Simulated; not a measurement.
# CoH6O3F3 at 2 levels of theory: results, times and hardware

CoH6O3F3 has 13 atoms, and is taken here with a charge of −1 and with spin multiplicity 4, which need not be its ground state. A geometry optimisation at the B3LYP-D4/def2-SVPD level (220 basis functions) finished in 5.4 min, on 4 threads of an Intel Xeon 6975P-C (Granite Rapids).

Neighbour distances at the start: Co–F 1.98 to 2.00 Å, Co–O 2.29 to 2.36 Å, O–H 0.96 to 0.97 Å. Geometry optimisations, run with an electronic-structure code. Settings: def2-SVPD (220 functions); unrestricted; no search from other starts.
- r²SCAN-D4: 4.0 min on 4 threads of an Intel Xeon Platinum 8488C (Sapphire Rapids); energy −1911.06898 hartree
- B3LYP-D4: 5.4 min on 4 threads of an Intel Xeon 6975P-C (Granite Rapids); energy −1911.37863 hartree

No ratio is drawn from the two times, since the runs differ in hardware.

The B3LYP-D4 run was launched with `dft run in.yaml --threads 4 --pin off --events-out ev --progress --plain --max-ram 8704MiB`.

Times are wall-clock times, each measured once on a host shared with other jobs, which makes it rough. The program was a development build of December 2026, and later builds may differ in speed. The results hold for the settings shown, and need not be converged.
